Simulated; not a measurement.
# How long does r²SCAN take for CuHg2?

The system is a crystal of composition CuHg2. A relaxation of cell and atoms at the r²SCAN level (3 atoms, 12×12×14 k mesh) took 2.9 min, on 1 thread of an Arm Neoverse V1. Every run below took under five minutes.

Starting cell: 3 atoms, space group P6/mmm, edges of 4.816, 4.816 and 3.062 Å, angles of 90°, 90° and 120°, 20.50 Å³ per atom. Relaxation of cell and atoms, computed with an electronic-structure code. Settings: plane waves to 500 eV with PAW; a 12×12×14 k mesh; no spin polarisation. r²SCAN took 2.9 min on 1 thread of an Arm Neoverse V1. Result: relaxed volume 19.31 Å³/atom, no gap.

Starting cell: 3 atoms, space group P6/mmm, edges of 4.778, 4.778 and 2.986 Å, angles of 90°, 90° and 120°, 19.68 Å³ per atom. Relaxation of cell and atoms, run with an electronic-structure code. Settings: plane waves to 420 eV with PAW; a 12×12×14 k mesh; no spin polarisation. PBEsol took 91 s on 1 thread of an Arm Neoverse V1. Result: relaxed volume 18.58 Å³/atom, no gap.

The r²SCAN run was launched with `dft run input.yaml --threads 1 --pin off --max-ram 2560MiB --backend cpu --events-out ev --progress --plain --runs-dir out`.

Each time is the wall time of a single run on a shared host, where other jobs can slow it. The times of the program are those of a development build of December 2026. The results hold for the settings shown, and need not be converged.
